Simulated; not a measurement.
# What PBE and r²SCAN cost for FeSb2

The system is a crystal of composition FeSb2. A run at the r²SCAN level (6 atoms, 5×4×9 k mesh) finished in 53 s, on 2 threads of an Intel Xeon Platinum 8259CL (Cascade Lake). Every run below took under five minutes.

Cell: 6 atoms, space group Pnn2, edges of 5.833, 6.538 and 3.197 Å, angles of 90°, 20.32 Å³ per atom. Single points, computed with an electronic-structure code.

| Method | Basis | k mesh | Gap (eV) | Pressure (GPa) | Largest force (eV/Å) | Wall time | Hardware | Notes |
| --- | --- | --- | --- | --- | --- | --- | --- | --- |
| PBE | PAW, 600 eV | 6×5×10 | none | – | – | 3.7 min | 4 threads, Intel Xeon at 2.5 GHz (Skylake/Cascade Lake) | spin-polarised |
| r²SCAN | PAW (an earlier set), 500 eV | 5×4×9 | 0.15 | −2.3 | 0.722 | 53 s | 2 threads, Intel Xeon Platinum 8259CL (Cascade Lake) | no spin polarisation; also forces, stress and fields on a grid |

No ratio is drawn from the two times, since the runs differ in hardware and settings. The forces show that the atoms are well away from equilibrium.

The r²SCAN run was launched with `dft run input.yaml --threads 2 --pin off --max-ram 5632MiB --backend cpu --events-out ev --progress --plain --runs-dir out`.

Times are wall-clock times, each measured once on a shared host, where other jobs can slow it. The times of the program are those of a development build of December 2026. With spin, its times can include a search for a lower state. Gaps are read on the k mesh, which can miss the band edges. Results belong to these settings; their convergence is not shown here.
